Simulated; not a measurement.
# Timings for CuInGeSe4: PBE, HSE06 and more

The system is a crystal of composition CuInGeSe4. A run at the HSE06 level (7 atoms, 4×4×4 k mesh) finished in 4.5 min, on 4 threads of an Arm Neoverse V1. Every run below took under ten minutes.

Cell: 7 atoms, space group I-4, edges of 6.748 Å, angles of 129.1°, 129.1° and 74.9°, 25.75 Å³ per atom. Single points with forces, stress and bands on a path, run with an electronic-structure code. Settings: no spin polarisation. Each run used 4 threads of an Arm Neoverse V1.
- PBE (plane waves to 420 eV with PAW; 6×6×6 mesh): 25 s; gap 0.73 eV, pressure 2.1 GPa, largest force 0.259 eV/Å
- r²SCAN (plane waves to 500 eV with PAW; 6×6×6 mesh; also fields on a grid): 32 s; gap 1.05 eV, pressure 0.0 GPa, largest force 0.001 eV/Å
- HSE06 (plane waves to 420 eV with PAW; 4×4×4 mesh): 4.5 min; gap 1.73 eV, pressure 0.2 GPa, largest force 0.268 eV/Å
- PBE0 (plane waves to 420 eV with PAW; 4×4×4 mesh): 5.0 min; gap 2.35 eV, pressure 0.0 GPa, largest force 0.288 eV/Å

No ratio to PBE is drawn for r²SCAN, HSE06 or PBE0, since the runs differ in settings.

Starting cell: 7 atoms, space group I-4, edges of 6.831 Å, angles of 129.2°, 129.2° and 74.7°, 26.64 Å³ per atom. Relaxation of cell and atoms, run with an electronic-structure code. Settings: plane waves to 500 eV with PAW; a 6×6×6 k mesh; no spin polarisation. r²SCAN took 99 s on 4 threads of an Arm Neoverse V1. Result: relaxed volume 25.75 Å³/atom, gap 1.05 eV.

The HSE06 run was launched with `dft run input.yaml --threads 4 --pin off --max-ram 5529MiB --backend cpu --events-out ev --progress --plain --runs-dir out`.

Times are wall-clock times, each measured once on a host shared with other jobs, which makes it rough. The times of the program are those of a development build of December 2026. Gaps are read on the k mesh, which can miss the band edges. Results belong to these settings; their convergence is not shown here.
